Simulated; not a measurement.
# How long does CCSD(T) take for C2H8BNSi?

C2H8BNSi (SMILES C=CB(N)[SiH3]) has 13 atoms, and is taken here as neutral and with spin multiplicity 1. A run at the CCSD(T)/def2-TZVPP level (278 basis functions) took 2.3 min, on 4 threads of an Intel Xeon Platinum 8375C (Ice Lake).

Neighbour distances include: B–Si 2.03 Å, C–C 1.33 Å, B–N 1.39 Å, B–C 1.56 Å. Single points, computed with an electronic-structure code. Each run used 4 threads of an Intel Xeon Platinum 8375C (Ice Lake).

| Method | Basis | Energy (hartree) | Correlation energy (hartree) | HOMO–LUMO gap (eV) | Dipole (D) | Wall time | Notes |
| --- | --- | --- | --- | --- | --- | --- | --- |
| PBE-D4 | def2-TZVPP (278 functions) | −449.83696 | – | 4.42 | 2.31 | 3.0 s | also forces |
| r²SCAN-D4 | def2-TZVPP (278 functions) | −450.07853 | – | 4.82 | 2.29 | 4.2 s | also forces |
| PBE0-D4 | def2-TZVPP (278 functions) | −449.88753 | – | 6.47 | – | 3.5 s |  |
| ωB97M-V | def2-TZVPP (278 functions) | −450.09759 | – | 10.65 | 2.29 | 13 s | also forces |
| ωB97X-V | def2-TZVPP (278 functions) | −450.11095 | – | 10.95 | – | 11 s |  |
| B2PLYP | def2-TZVPP (278 functions) | −449.93642 | – | – | – | 5.5 s | 9 frozen orbitals |
| MP2 | def2-QZVPP (538 functions) | −449.38061 | −0.81497 | – | – | 45 s | 9 frozen orbitals |
| CCSD(T) | def2-TZVPP (278 functions) | −449.40354 | −0.85415 | – | – | 2.3 min | 9 frozen orbitals |

With matching settings and hardware, r²SCAN-D4/def2-TZVPP took about 1.4 times as long as PBE-D4/def2-TZVPP, and ωB97M-V/def2-TZVPP about 4.4 times. No ratio to PBE-D4/def2-TZVPP is drawn for the other higher levels, since the runs differ in settings.

The CCSD(T)/def2-TZVPP run was launched with `dft run in.yaml --threads 4 --pin off --events-out ev --progress --plain --max-ram 10444MiB`.

Each time is the wall time of a single run on a shared host, where other jobs can slow it. The times of the program are those of a development build of December 2026. Unless noted, its times include a search for a lower state from other starts. Results belong to these settings; their convergence is not shown here.
